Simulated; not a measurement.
C4H7FO2: results and run times by method

C4H7FO2 (SMILES OCCC1OC1F) has 14 atoms, and is taken here as neutral and with spin multiplicity 1. A run at the r²SCAN-D4/def2-SVP level (133 basis functions) needed 1.7 s, on 4 threads of an Arm Neoverse V1.

Neighbour distances include: C–F 1.35 Å, C–O 1.37 to 1.41 Å, C–C 1.46 to 1.53 Å, O–H 0.96 Å. Single points, run with an electronic-structure code. Each one ran with 4 threads of an Arm Neoverse V1.

Method     Basis                     Energy (hartree)  Wall time  Notes
r²SCAN-D4  def2-SVP (133 functions)  −406.35841        1.7 s      no search from other starts
HF         STO-3G (42 functions)     −399.37174        0.16 s

No ratio is drawn from the two times, since the runs differ in settings.

The r²SCAN-D4/def2-SVP run was launched with:
    dft run input.yaml --threads 4 --pin off --max-ram 7830MiB --events-out events.jsonl --progress --plain --runs-dir runs

Each time is the wall time of a single run on a shared host, where other jobs can slow it. The times of the program are those of a development build of December 2026. Unless noted, its times include a search for a lower state from other starts. The results hold for the settings shown, and need not be converged.
